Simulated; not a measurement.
# GaAlHO at 12 levels of theory: results, times and hardware

GaAlHO has 4 atoms, and is taken here as neutral and with spin multiplicity 2. A run at the CCSDT(Q)/cc-pVDZ level (64 basis functions) took 4.9 min, on 1 thread of an Arm Neoverse V1. Every run below took under ten minutes.

Neighbour distances: Ga–Al 2.72 Å, Al–O 1.61 Å, Al–H 1.71 Å. Single points, computed with an electronic-structure code. Settings: cc-pVDZ (64 functions). Hardware for each run: 1 thread of an Arm Neoverse V1.

| Method | Energy (hartree) | Correlation energy (hartree) | Dipole (D) | Wall time | Notes |
| --- | --- | --- | --- | --- | --- |
| PBE | −2242.52978 | – | – | 6.0 s | unrestricted |
| B97M-V | −2242.57274 | – | – | 25 s | unrestricted |
| r²SCAN | −2242.94950 | – | 6.32 | 15 s | unrestricted; also forces |
| HF | −2240.51183 | – | – | 17 s | unrestricted |
| B3LYP | −2243.10019 | – | – | 4.8 s | unrestricted |
| CAM-B3LYP | −2243.11434 | – | – | 6.0 s | unrestricted |
| PBE0 | −2242.57401 | – | 6.76 | 6.5 s | unrestricted; also forces |
| B2PLYP | −2242.43106 | – | – | 10 s | 20 frozen orbitals; unrestricted |
| MP2 | −2240.81852 | −0.30669 | – | 16 s | 20 frozen orbitals; unrestricted |
| RPA@PBE | −2240.97734 | −0.51731 | – | 7.5 s | 20 frozen orbitals; unrestricted |
| CCSD(T) | −2240.85057 | −0.34304 | – | 40 s | 20 frozen orbitals; restricted open-shell; also forces |
| CCSDT(Q) | −2240.85492 | −0.34308 | – | 4.9 min | 20 frozen orbitals; unrestricted |

No ratio to PBE is drawn for the higher levels, because of different settings or searches for a lower state. The T1 diagnostic reaches 0.045, so coupled cluster is less dependable here than usual.

The CCSDT(Q) run was launched with `dft run in.yaml --threads 1 --pin off --events-out ev --progress --plain --max-ram 2393MiB`.

Each time is the wall time of a single run on a host shared with other jobs, which makes it rough. The program was a development build of December 2026, and later builds may differ in speed. Unless noted, its times include a search for a lower state from other starts. Results belong to these settings; their convergence is not shown here.
